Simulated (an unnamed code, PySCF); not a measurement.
# C3H7Br: results and run times by method

C3H7Br (SMILES CC(C)Br) has 11 atoms, and is taken here as neutral and with spin multiplicity 1. A run at the CCSD(T)/def2-TZVPP level (239 basis functions) needed 3.1 min in the unnamed code, on 4 threads of an Arm Neoverse V1. Every run below took under five minutes.

Neighbour distances: C–Br 1.97 Å, C–C 1.51 Å, C–H 1.09 Å. Single points, computed with the unnamed code. Each one ran with 4 threads of an Arm Neoverse V1.

| Method | Basis | Energy (hartree) | Correlation energy (hartree) | HOMO–LUMO gap (eV) | Dipole (D) | Wall time | Notes |
| --- | --- | --- | --- | --- | --- | --- | --- |
| LDA | def2-TZVPP (239 functions) | −2688.04675 | – | 5.52 | – | 1.3 s |  |
| BLYP-D4 | def2-TZVPP (239 functions) | −2692.70919 | – | 5.53 | – | 2.1 s |  |
| B97M-V | def2-TZVPP (239 functions) | −2692.28417 | – | 6.33 | – | 10 s |  |
| r²SCAN-D4 | def2-TZVPP (239 functions) | −2692.65338 | – | 6.16 | 2.35 | 5.5 s | also forces |
| HSE06-D4 | def2-TZVPP (239 functions) | −2692.29947 | – | 7.13 | – | 3.4 s |  |
| LC-ωPBE | def2-TZVPP (239 functions) | −2692.31739 | – | 13.04 | – | 2.7 s |  |
| PBE0-D4 | def2-TZVPP (239 functions) | −2692.30322 | – | 7.92 | – | 3.0 s |  |
| PBE-QIDH | def2-TZVPP (239 functions) | −2691.97435 | – | – | – | 6.0 s | 12 frozen orbitals |
| MP2 | def2-QZVPP (470 functions) | −2691.36547 | −1.16184 | – | – | 27 s | 12 frozen orbitals |
| RPA@PBE | def2-TZVPP (239 functions) | −2691.41897 | −1.31361 | – | – | 5.0 s | 12 frozen orbitals |
| CCSD(T) | def2-TZVPP (239 functions) | −2691.02999 | −0.88131 | – | – | 3.1 min | 12 frozen orbitals |

On like hardware and at like settings, PBE-QIDH/def2-TZVPP took about 4.6 times as long as LDA/def2-TZVPP, RPA@PBE/def2-TZVPP about 3.8 times and CCSD(T)/def2-TZVPP about 140 times. No ratio to LDA/def2-TZVPP is drawn for r²SCAN-D4/def2-TZVPP or MP2/def2-QZVPP, since the runs differ in settings.

Neighbour distances at the start: C–Br 2.00 Å, C–C 1.52 Å, C–H 1.11 Å. Geometry optimisations, run with the unnamed code. Each run used 4 threads of an AMD EPYC (Zen 3).

| Method | Basis | Energy (hartree) | Dipole (D) | Wall time |
| --- | --- | --- | --- | --- |
| PBE-D4 | def2-SVP (109 functions) | −2691.74606 | 2.07 | 12 s |
| r²SCAN-D4 | def2-TZVPP (239 functions) | −2692.65352 | 2.43 | 81 s |
| HF | def2-SVP (109 functions) | −2689.70330 | 2.46 | 19 s |
| B3LYP-D4 | def2-TZVPP (239 functions) | −2692.79181 | 2.37 | 82 s |

No ratio to PBE-D4/def2-SVP is drawn for r²SCAN-D4/def2-TZVPP or B3LYP-D4/def2-TZVPP, since the runs differ in settings.

Another geometry was used too. Neighbour distances: C–Br 1.97 Å, C–C 1.51 Å, C–H 1.10 Å. Single points, computed with PySCF 2.14.0 (with in-house routines). Settings: density fitting.

| Method | Basis | Energy (hartree) | HOMO–LUMO gap (eV) | Dipole (D) |
| --- | --- | --- | --- | --- |
| OPBE | def2-SVP (109 functions) | −2693.00130 | 5.73 | 2.11 |
| TPSS | ma-def2-TZVP (199 functions) | −2692.67212 | 5.73 | 2.31 |
| B97-2 | def2-TZVPD (231 functions) | −2693.37850 | 7.39 | 2.31 |

No ratio to OPBE/def2-SVP is drawn for TPSS/ma-def2-TZVP or B97-2/def2-TZVPD, since the runs differ in hardware and settings.

The CCSD(T)/def2-TZVPP run was launched with `dft run in.yaml --threads 4 --pin off --events-out ev --progress --plain --max-ram 10444MiB`.

Times are wall-clock times, each measured once on a shared host, where other jobs can slow it. The unnamed code was a development build of December 2026, and later builds may differ in speed. Unless noted, its times include a search for a lower state from other starts. Results belong to these settings; their convergence is not shown here.
